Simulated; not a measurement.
# InH3SO2: results and run times by method

InH3SO2 has 7 atoms, and is taken here as neutral and with spin multiplicity 1. A run at the CCSD(T)/def2-SVP level (87 basis functions) took 3.3 s, on 2 threads of an Intel Xeon 6975P-C (Granite Rapids).

Neighbour distances: In–O 2.15 to 2.53 Å, S–O 1.66 Å, S–H 1.36 Å, O–H 0.96 to 1.00 Å. Single points, computed with an electronic-structure code. Settings: core potential. Hardware for each run: 2 threads of an Intel Xeon 6975P-C (Granite Rapids).

| Method | Basis | Energy (hartree) | Correlation energy (hartree) | Wall time | Notes |
| --- | --- | --- | --- | --- | --- |
| MP2 | def2-TZVPP (196 functions) | −739.27117 | −0.95572 | 2.7 s | 11 frozen orbitals |
| CCSD(T) | def2-SVP (87 functions) | −738.61883 | −0.64336 | 3.3 s | 11 frozen orbitals |

No cost ratio is given, since the runs differ in settings.

Another geometry was used too. Neighbour distances: In–O 2.09 to 2.55 Å, S–O 1.64 Å, S–H 1.35 Å, O–H 0.96 to 0.98 Å. Single point, run with an electronic-structure code. Settings: def2-SVP (87 functions); no search from other starts; core potential. r²SCAN-D4 took 0.82 s on 2 threads of an Intel Xeon 6975P-C (Granite Rapids). Result: energy −740.31177 hartree, HOMO–LUMO gap 2.74 eV.

The CCSD(T)/def2-SVP run was launched with `dft run input.yaml --threads 2 --pin off --max-ram 5220MiB --events-out events.jsonl --progress --plain --runs-dir runs`.

Times are wall-clock times, each measured once on a shared host, where other jobs can slow it. The program was a development build of December 2026, and later builds may differ in speed. Unless noted, its times include a search for a lower state from other starts. The results hold for the settings shown, and need not be converged.
